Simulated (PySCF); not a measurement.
# How long does PBE0 take for C7H9NP?

C7H9NP (SMILES C[P+]1(n2cccc2)C=C1) has 18 atoms, and is taken here with a charge of +1 and with spin multiplicity 1. An NMR calculation at the PBE0/pcSseg-1 level (205 basis functions) took 31 s in PySCF, on 1 thread of an Arm Neoverse V1. Every run below took under a minute.

Neighbour distances include: P–N 1.66 Å, C–P 1.73 to 1.78 Å, C–N 1.40 Å, C–C 1.34 to 1.43 Å. NMR calculations, run with PySCF 2.14.0 (with in-house routines). Settings: pcSseg-1 (205 functions); density fitting. Each one ran with 1 thread of an Arm Neoverse V1.
- PBE0 (continuum solvent, water): 31 s; mean C shielding 67.9 ppm, mean H shielding 25.15 ppm, HOMO–LUMO gap 5.40 eV
- ωB97X-D: 42 s; mean C shielding 66.0 ppm, mean H shielding 25.35 ppm, HOMO–LUMO gap 8.24 eV

No ratio is drawn from the two times, since the runs differ in settings.

Times are wall-clock times, each measured once on a shared host, where other jobs can slow it. Results belong to these settings; their convergence is not shown here.
